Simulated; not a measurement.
PtIn: results and run times by method

The system is a crystal of composition PtIn. A relaxation of cell and atoms at the r²SCAN level (4 atoms, 8×8×8 k mesh) finished in 93 s, on 2 threads of an Arm Neoverse N1, building on an earlier run. Every run below took under five minutes.

Starting cell: 4 atoms, space group Fd-3m, edges of 4.993 Å, angles of 60°, 22.01 Å³ per atom. Relaxation of cell and atoms, computed with an electronic-structure code. Further output: DOS, Bader charges, populations and fields on a grid. Settings: plane waves to 500 eV with PAW; an 8×8×8 k mesh; no spin polarisation; started from an earlier run. r²SCAN took 93 s on 2 threads of an Arm Neoverse N1. Result: relaxed volume 17.90 Å³/atom, no gap.

Starting cell: 4 atoms, space group Fd-3m, edges of 4.709 Å, angles of 60°, 18.45 Å³ per atom. Relaxation of cell and atoms, run with an electronic-structure code. Settings: plane waves to 420 eV with PAW; a 12×12×12 k mesh; no spin polarisation. PBE took 30 s on 1 thread of an AMD EPYC 7B13 (Zen 3). Result: relaxed volume 18.48 Å³/atom, no gap.

The r²SCAN run was launched with:
    dft run input.yaml --threads 2 --pin off --max-ram 2560MiB --backend cpu --events-out ev --progress --plain --runs-dir out

Each time is the wall time of a single run on a shared host, where other jobs can slow it. The program was a development build of December 2026, and later builds may differ in speed. Results belong to these settings; their convergence is not shown here.
